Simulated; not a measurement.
# Timings for C2H3FGeLi2: HF and r²SCAN

C2H3FGeLi2 has 9 atoms, and is taken here as neutral and with spin multiplicity 1. A run at the r²SCAN-D4/def2-SVP level (107 basis functions) finished in 2.2 s, on 2 threads of an Intel Xeon at 2.7 GHz. Every run below took under ten seconds.

Neighbour distances include: Ge–F 2.09 Å, Ge–C 2.02 Å, Li–Ge 3.08 Å, C–C 1.21 Å. No bond of normal length joins C2H2FGeLi2 and H, which come within 1.93 Å. Single points, computed with an electronic-structure code. Each run used 2 threads of an Intel Xeon at 2.7 GHz.
- r²SCAN-D4 (def2-SVP, 107 functions; no search from other starts): 2.2 s; energy −2269.40053 hartree
- HF (STO-3G, 46 functions): 0.35 s; energy −2240.96897 hartree

No cost ratio is given, since the runs differ in settings.

The r²SCAN-D4/def2-SVP run was launched with `dft run input.yaml --threads 2 --pin off --max-ram 4350MiB --events-out events.jsonl --progress --plain --runs-dir runs`.

Times are wall-clock times, each measured once on a host shared with other jobs, which makes it rough. The times of the program are those of a development build of December 2026. Unless noted, its times include a search for a lower state from other starts. Results belong to these settings; their convergence is not shown here.
